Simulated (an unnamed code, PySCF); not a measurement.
What PBE0 cost for Ge3H7Cl

Ge3H7Cl (SMILES [Cl][GeH]([GeH3])[GeH3]) has 11 atoms, and is taken here as neutral and with spin multiplicity 1. An NMR calculation at the PBE0/pcSseg-1 level (182 basis functions) needed 27 s in PySCF, on 1 thread of an Arm Neoverse V2.

Neighbour distances: Ge–Ge 2.42 Å, Ge–Cl 2.12 Å, Ge–H 1.50 to 1.54 Å. NMR calculation with field gradients, run with PySCF 2.14.0 (with in-house routines). Settings: pcSseg-1 (182 functions); density fitting. PBE0 took 27 s on 1 thread of an Arm Neoverse V2. Result: mean H shielding 27.78 ppm, HOMO–LUMO gap 7.26 eV.

Neighbour distances at the start: Ge–Ge 2.40 to 2.44 Å, Ge–Cl 2.20 Å, Ge–H 1.55 Å. Geometry optimisation, computed with the unnamed code. Settings: def2-SVP (149 functions); PBE. Result: energy −6693.38160 hartree, dipole 1.91 D.

Times are wall-clock times, each measured once on a host shared with other jobs, which makes it rough. The unnamed code was a development build of December 2026. The results hold for the settings shown, and need not be converged.
